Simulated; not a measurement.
# How long does r²SCAN take for GaSnSiH2F?

GaSnSiH2F (SMILES [F][Ga+][SnH-]#[SiH]) has 6 atoms, and is taken here as neutral and with spin multiplicity 1. A run at the r²SCAN-D4/def2-SVP level (100 basis functions) took 1.8 s, on 1 thread of an Intel Xeon 6975P-C (Granite Rapids). Every run below took under ten seconds.

Neighbour distances include: Ga–Sn 2.72 Å, Sn–Si 2.61 Å, Ga–F 1.79 Å, Sn–H 1.87 Å. Single points, run with an electronic-structure code. Hardware for each run: 1 thread of an Intel Xeon 6975P-C (Granite Rapids).
- r²SCAN-D4 (def2-SVP, 100 functions; no search from other starts; core potential): 1.8 s; energy −2529.25382 hartree, HOMO–LUMO gap 1.46 eV
- HF (STO-3G, 61 functions): 1.3 s; energy −8248.82731 hartree

No cost ratio is given, since the runs differ in settings.

The r²SCAN-D4/def2-SVP run was launched with `dft run input.yaml --threads 1 --pin off --max-ram 2610MiB --events-out events.jsonl --progress --plain --runs-dir runs`.

Each time is the wall time of a single run on a shared host, where other jobs can slow it. The times of the program are those of a development build of December 2026. Unless noted, its times include a search for a lower state from other starts. Results belong to these settings; their convergence is not shown here.
